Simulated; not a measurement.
# What r²SCAN and PBE0 cost for AlNHOI

AlNHOI (SMILES O=[N][AlH][I]) has 5 atoms, and is taken here as neutral and with spin multiplicity 3, which need not be its ground state. A run at the PBE0/def2-TZVPD level (188 basis functions) finished in 36 s, on 1 thread of an AMD EPYC (Zen 3). Every run below took under a minute.

Neighbour distances: Al–I 2.47 Å, Al–N 1.81 Å, N–O 1.20 Å, Al–H 1.56 Å. Single point with forces, computed with an electronic-structure code. Settings: def2-TZVPD (188 functions); unrestricted; core potential. PBE0 took 36 s on 1 thread of an AMD EPYC (Zen 3). Result: energy −670.53091 hartree, dipole 1.43 D.

Another geometry was used too. Neighbour distances: Al–I 2.50 Å, Al–N 1.79 Å, N–O 1.22 Å, Al–H 1.51 Å. Single point, computed with an electronic-structure code. Settings: def2-SVP (77 functions); unrestricted; no search from other starts; core potential. r²SCAN-D4 took 9.3 s on 1 thread of an AMD EPYC (Zen 3). Result: energy −670.54598 hartree.

The PBE0/def2-TZVPD run was launched with `dft run input.yaml --threads 1 --pin off --max-ram 2610MiB --events-out events.jsonl --progress --plain --runs-dir runs`.

Each time is the wall time of a single run on a host shared with other jobs, which makes it rough. The program was a development build of December 2026, and later builds may differ in speed. Unless noted, its times include a search for a lower state from other starts. The results hold for the settings shown, and need not be converged.
